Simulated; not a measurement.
What r²SCAN and CCSD(T) cost for AlSiH4OF3

AlSiH4OF3 (SMILES F[SiH2][OH+][AlH-]([F])[F]) has 10 atoms, and is taken here as neutral and with spin multiplicity 1. A run at the CCSD(T)/def2-SVP level (112 basis functions) needed 7.5 s, on 2 threads of an Intel Xeon 6975P-C (Granite Rapids). Every run below took under ten seconds.

Neighbour distances include: Si–F 1.64 Å, Al–F 1.67 to 1.75 Å, Si–O 1.77 Å, Al–O 1.89 Å. Single points, run with an electronic-structure code. Each run used 2 threads of an Intel Xeon 6975P-C (Granite Rapids).

Method   Basis                       Energy (hartree)  Correlation energy (hartree)  Wall time  Notes
MP2      def2-TZVPP (264 functions)  −908.06084        −1.20842                      4.2 s      14 frozen orbitals
CCSD(T)  def2-SVP (112 functions)    −907.14220        −0.96289                      7.5 s      14 frozen orbitals

No cost ratio is given, since the runs differ in settings.

Another geometry was used too. Neighbour distances include: Si–F 1.61 Å, Al–F 1.66 Å, Si–O 1.66 Å, Al–O 1.94 Å. Single point, run with an electronic-structure code. Settings: def2-SVP (112 functions); no search from other starts. r²SCAN-D4 took 1.1 s on 2 threads of an Intel Xeon 6975P-C (Granite Rapids). Result: energy −908.66805 hartree, HOMO–LUMO gap 6.54 eV.

The CCSD(T)/def2-SVP run was launched with:
    dft run input.yaml --threads 2 --pin off --max-ram 5220MiB --events-out events.jsonl --progress --plain --runs-dir runs

Each time is the wall time of a single run on a shared host, where other jobs can slow it. The times of the program are those of a development build of December 2026. Unless noted, its times include a search for a lower state from other starts. The results hold for the settings shown, and need not be converged.
